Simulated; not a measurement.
Timings for BHCl2F2: r²SCAN and CAM-B3LYP

BHCl2F2 has 6 atoms, and is taken here as neutral and with spin multiplicity 1. A geometry optimisation at the CAM-B3LYP-D4/def2-SVP level (83 basis functions) finished in 25 s, on 2 threads of an Arm Neoverse N1. Every run below took under a minute.

Neighbour distances at the start: B–Cl 1.73 to 1.82 Å, B–F 1.30 Å, F–H 0.93 Å. No bond of normal length joins BCl2F and HF, which come within 2.52 Å. Geometry optimisation, computed with an electronic-structure code. Settings: def2-SVP (83 functions). CAM-B3LYP-D4 took 25 s on 2 threads of an Arm Neoverse N1. Result: energy −1145.18305 hartree, dipole 1.65 D.

Neighbour distances at the start: B–Cl 1.74 to 1.83 Å, B–F 1.31 Å, F–H 0.93 Å. No bond of normal length joins BCl2F and HF, which come within 2.52 Å. Geometry optimisation, run with an electronic-structure code. Settings: 6-31G* (85 functions). r²SCAN took 21 s on 2 threads of an Arm Neoverse V1. Result: energy −1145.46996 hartree, dipole 1.94 D.

The CAM-B3LYP-D4/def2-SVP run was launched with:
    dft run input.yaml --threads 2 --pin off --max-ram 3072MiB --backend cpu --events-out ev --progress --plain --runs-dir out

Times are wall-clock times, each measured once on a host shared with other jobs, which makes it rough. The program was a development build of December 2026, and later builds may differ in speed. Unless noted, its times include a search for a lower state from other starts. The results hold for the settings shown, and need not be converged.
